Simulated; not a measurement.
# C8H20O2Si: results and run times by method

C8H20O2Si has 31 atoms, and is taken here with a charge of +1 and with spin multiplicity 2. A run at the PBE0-D4/def2-TZVP level (467 basis functions) took 14 s, on one NVIDIA H100 GPU and 2 threads of an AMD EPYC 7R13 (Zen 3). Every run below took under a minute.

Neighbour distances include: Si–O 1.68 to 1.69 Å, Si–C 1.88 to 1.89 Å, C–O 1.42 Å, C–C 1.52 to 1.54 Å. Single points, computed with an electronic-structure code. Settings: def2-TZVP (467 functions); unrestricted; no search from other starts; density fitting. Each run used one NVIDIA H100 GPU and 2 threads of an AMD EPYC 7R13 (Zen 3).
- PBE-D4 (started from an earlier run): 4.3 s; energy −756.08004 hartree
- CAM-B3LYP-D4 (started from an earlier run): 7.0 s; energy −756.58323 hartree
- PBE0-D4: 14 s; energy −756.14470 hartree

No ratio to PBE-D4 is drawn for CAM-B3LYP-D4 or PBE0-D4, because of different settings or a start from an earlier run.

The PBE0-D4 run was launched with `dft run in.yaml --threads 2 --pin off --events-out ev --progress --plain --max-ram 31744MiB --backend cuda --devices 0, --max-vram 18GiB`.

Times are wall-clock times, each measured once on a shared host, where other jobs can slow it. Other jobs may have used the GPU too. The times of the program are those of a development build of December 2026. Results belong to these settings; their convergence is not shown here.
